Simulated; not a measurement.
# C2H7Al: results and run times by method

C2H7Al has 10 atoms, and is taken here as neutral and with spin multiplicity 1. A run at the CCSD(T)/def2-TZVPP level (202 basis functions) needed 36 s, on 2 threads of an AMD EPYC 7R13 (Zen 3). Every run below took under a minute.

Neighbour distances: C–C 1.34 Å, Al–H 1.59 to 1.60 Å, C–H 1.08 to 1.09 Å. No bond of normal length joins AlH3 and C2H4, which come within 2.49 Å. Single points, run with an electronic-structure code. Each run used 2 threads of an AMD EPYC 7R13 (Zen 3).

| Method | Basis | Energy (hartree) | Correlation energy (hartree) | HOMO–LUMO gap (eV) | Wall time | Notes |
| --- | --- | --- | --- | --- | --- | --- |
| BLYP-D4 | def2-TZVPP (202 functions) | −322.80084 | – | – | 2.1 s |  |
| PBE-D4 | def2-TZVPP (202 functions) | −322.57852 | – | – | 2.0 s |  |
| B97M-V | def2-TZVPP (202 functions) | −322.78790 | – | – | 8.0 s |  |
| r²SCAN-D4 | def2-TZVPP (202 functions) | −322.75406 | – | – | 3.4 s |  |
| HF | STO-3G (26 functions) | −317.79543 | – | – | 0.15 s |  |
| B3LYP-D4 | def2-TZVPP (202 functions) | −322.88072 | – | – | 2.3 s |  |
| PBE0-D4 | def2-TZVPP (202 functions) | −322.61781 | – | 6.57 | 3.0 s |  |
| ωB97M-V | def2-TZVPP (202 functions) | −322.75846 | – | – | 6.5 s |  |
| PBE-QIDH | def2-TZVPP (202 functions) | −322.51322 | – | – | 5.5 s | 7 frozen orbitals |
| MP2 | def2-QZVPP (394 functions) | −322.19385 | −0.46665 | – | 20 s | 7 frozen orbitals |
| RPA@PBE | def2-TZVPP (202 functions) | −322.48549 | −0.80700 | – | 4.4 s | 7 frozen orbitals |
| CCSD(T) | def2-TZVPP (202 functions) | −322.21829 | −0.50229 | – | 36 s | 7 frozen orbitals |

With matching settings and hardware, PBE-QIDH/def2-TZVPP took about 2.8 times as long as PBE-D4/def2-TZVPP, RPA@PBE/def2-TZVPP about 2.2 times and CCSD(T)/def2-TZVPP about 18 times. No ratio to PBE-D4/def2-TZVPP is drawn for MP2/def2-QZVPP, since the runs differ in settings.

The CCSD(T)/def2-TZVPP run was launched with `dft run in.yaml --threads 2 --pin off --events-out ev --progress --plain --max-ram 4352MiB`.

Each time is the wall time of a single run on a shared host, where other jobs can slow it. The program was a development build of December 2026, and later builds may differ in speed. Unless noted, its times include a search for a lower state from other starts. Results belong to these settings; their convergence is not shown here.
